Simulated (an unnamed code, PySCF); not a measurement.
What CCSD(T) cost for CH3F2ISn

CH3F2ISn (SMILES [CH3][Sn]([F])([F])[I]) has 8 atoms, and is taken here as neutral and with spin multiplicity 1. A run at the CCSD(T)/def2-TZVPP level (235 basis functions) took 5.3 min in the unnamed code, on 4 threads of an Arm Neoverse V2.

Neighbour distances: Sn–I 2.64 Å, Sn–F 1.91 Å, Sn–C 2.11 Å, C–H 1.09 Å. Single points, computed with the unnamed code. Settings: core potential. Each one ran with 4 threads of an Arm Neoverse V2.

Method      Basis                       Energy (hartree)  Correlation energy (hartree)  HOMO–LUMO gap (eV)  Dipole (D)  Wall time  Notes
LDA         def2-TZVPP (235 functions)  −749.43841        –                             3.89                –           1.1 s
BLYP-D4     def2-TZVPP (235 functions)  −751.70891        –                             3.90                –           1.9 s
B97M-V      def2-TZVPP (235 functions)  −751.75399        –                             4.65                –           9.5 s
r²SCAN-D4   def2-TZVPP (235 functions)  −751.93451        –                             4.56                3.83        4.3 s      also forces
HSE06-D4    def2-TZVPP (235 functions)  −751.60949        –                             5.32                –           3.3 s
PBE0-D4     def2-TZVPP (235 functions)  −751.62334        –                             6.09                –           3.1 s
r²SCANh-D4  def2-TZVPP (235 functions)  −751.89900        –                             5.30                –           5.5 s
PBE-QIDH    def2-TZVPP (235 functions)  −751.24220        –                             –                   –           6.0 s      11 frozen orbitals
MP2         def2-QZVPP (425 functions)  −750.69014        −1.93857                      –                   –           16 s       11 frozen orbitals
RPA@PBE     def2-TZVPP (235 functions)  −750.75195        −2.09182                      –                   –           6.0 s      11 frozen orbitals
CCSD(T)     def2-TZVPP (235 functions)  −750.24151        −1.50661                      –                   –           5.3 min    11 frozen orbitals

On like hardware and at like settings, PBE-QIDH/def2-TZVPP took about 5.2 times as long as LDA/def2-TZVPP, RPA@PBE/def2-TZVPP about 5.2 times and CCSD(T)/def2-TZVPP about 280 times. No ratio to LDA/def2-TZVPP is drawn for r²SCAN-D4/def2-TZVPP or MP2/def2-QZVPP, since the runs differ in settings.

The geometry is the same as above. Single points with forces, computed with PySCF 2.14.0. Settings: def2-SVPD (157 functions); core potential. Each run used 1 thread of an Intel Xeon at 2.7 GHz.

Method  Energy (hartree)  HOMO–LUMO gap (eV)  Dipole (D)
PBE     −751.27904        3.95                3.81
B3LYP   −751.70342        5.43                3.96

The CCSD(T)/def2-TZVPP run was launched with:
    dft run in.yaml --threads 4 --pin off --events-out ev --progress --plain --max-ram 10444MiB

Each time is the wall time of a single run on a shared host, where other jobs can slow it. The times of the unnamed code are those of a development build of December 2026. Unless noted, its times include a search for a lower state from other starts. The results hold for the settings shown, and need not be converged.
